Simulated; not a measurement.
# What PBE and PBE0 cost for BH3SO

BH3SO has 6 atoms, and is taken here as neutral and with spin multiplicity 1. A geometry optimisation at the PBE0-D4/def2-TZVP level (117 basis functions) finished in 27 s, on 2 threads of an Arm Neoverse V2. Every run below took under a minute.

Neighbour distances at the start: B–S 2.34 Å, B–O 1.20 Å, S–H 1.19 to 1.35 Å, B–H 1.20 Å. Geometry optimisation, computed with an electronic-structure code. Settings: def2-TZVP (117 functions). PBE0-D4 took 27 s on 2 threads of an Arm Neoverse V2. Result: energy −499.89594 hartree, dipole 1.95 D.

Neighbour distances at the start: B–S 1.81 Å, B–O 1.35 Å, S–H 1.34 to 1.36 Å, B–H 1.19 Å. Geometry optimisation, run with an electronic-structure code. Settings: def2-SVP (61 functions). PBE-D4 took 20 s on 2 threads of an Arm Neoverse V1. Result: energy −499.60356 hartree, dipole 1.34 D.

The PBE0-D4/def2-TZVP run was launched with `dft run in.yaml --threads 2 --pin off --events-out ev --progress --plain --max-ram 4352MiB`.

Each time is the wall time of a single run on a host shared with other jobs, which makes it rough. The times of the program are those of a development build of December 2026. Unless noted, its times include a search for a lower state from other starts. Results belong to these settings; their convergence is not shown here.
